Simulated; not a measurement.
# Si62O at 5 levels of theory: results, times and hardware

The system is a supercell of composition Si62O. A run at the HSE06 level (63 atoms, 1×1×1 shifted k mesh) needed 19 s, on one NVIDIA H100 GPU and 4 threads of an AMD EPYC 7R13 (Zen 3).

Cell: 63 atoms, edges of 10.866 Å, angles of 90°, 20.36 Å³ per atom. Single points with forces, populations and analysis of states, computed with an electronic-structure code. Settings: a 1×1×1 shifted k mesh; no spin polarisation; symmetry off.
- LDA (plane waves to 420 eV with PAW): 22 s on one NVIDIA H100 GPU and 2 threads of an AMD EPYC 7R13 (Zen 3); gap 0.67 eV, largest force 0.258 eV/Å
- PBE (plane waves to 420 eV with PAW): 20 s on one NVIDIA H100 GPU and 2 threads of an AMD EPYC 7R13 (Zen 3); gap 0.68 eV, largest force 0.153 eV/Å
- r²SCAN (plane waves to 500 eV with PAW): 24 s on one NVIDIA H100 GPU and 2 threads of an AMD EPYC 7R13 (Zen 3); gap 0.76 eV, largest force 0.253 eV/Å
- HSE06 (plane waves to 420 eV with PAW): 19 s on one NVIDIA H100 GPU and 4 threads of an AMD EPYC 7R13 (Zen 3); gap 1.08 eV, largest force 0.299 eV/Å
- PBE0 (plane waves to 420 eV with PAW): 55 s on one NVIDIA H100 GPU and 2 threads of an AMD EPYC 7R13 (Zen 3); gap 1.73 eV, largest force 0.298 eV/Å

No ratio to PBE is drawn for r²SCAN, HSE06 or PBE0, because of different hardware or settings or a GPU on a shared host. From PBE to HSE06 the gap goes from 0.68 to 1.08 eV. At one k point in this cell, the results of HSE06 and PBE0 may be off.

Another structure of this composition, at the start: 63 atoms, edges of 10.862 Å, angles of 90°, 20.34 Å³ per atom. Relaxation of the atoms, computed with an electronic-structure code. Settings: plane waves to 500 eV with PAW; a 2×2×2 shifted k mesh; no spin polarisation. r²SCAN took 7.9 min on 8 threads of an Arm Neoverse V1. Result: gap 0.06 eV.

The HSE06 run was launched with `dft run in.yaml --threads 4 --pin off --max-ram 42750MiB --runs-dir r --events-out ev --progress --plain --backend cuda --devices 0, --max-vram 37GiB`.

Times are wall-clock times, each measured once on a shared host, where other jobs can slow it. Other jobs may have used the GPU too. The times of the program are those of a development build of December 2026. Gaps lie between the cell's highest filled and lowest empty level on the k mesh. The results hold for the settings shown, and need not be converged.
